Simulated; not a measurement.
# What r²SCAN and HSE06 cost for SnN3H6Cl

SnN3H6Cl (SMILES [NH2][Sn]([NH2])([NH2])[Cl]) has 11 atoms, and is taken here as neutral and with spin multiplicity 3, which need not be its ground state. A run at the HSE06/def2-TZVPD level (267 basis functions) finished in 90 s, on 8 threads of an Arm Neoverse V1. Every run below took under five minutes.

Neighbour distances: Sn–Cl 2.35 Å, Sn–N 2.01 Å, N–H 1.01 Å. Single point, computed with an electronic-structure code. Settings: def2-TZVPD (267 functions); unrestricted; core potential. HSE06 took 90 s on 8 threads of an Arm Neoverse V1. Result: energy −841.99904 hartree.

Another geometry was used too. Neighbour distances: Sn–Cl 2.33 Å, Sn–N 2.03 Å, N–H 1.01 Å. Single point, run with an electronic-structure code. Settings: def2-SVP (116 functions); unrestricted; no search from other starts; core potential. r²SCAN-D4 took 5.1 s on 2 threads of an Intel Xeon at 2.6 GHz (Ice Lake). Result: energy −841.93641 hartree.

The HSE06/def2-TZVPD run was launched with `dft run in.yaml --threads 8 --pin off --events-out ev --progress --plain --max-ram 18278MiB`.

Times are wall-clock times, each measured once on a shared host, where other jobs can slow it. The program was a development build of December 2026, and later builds may differ in speed. Unless noted, its times include a search for a lower state from other starts. Results belong to these settings; their convergence is not shown here.
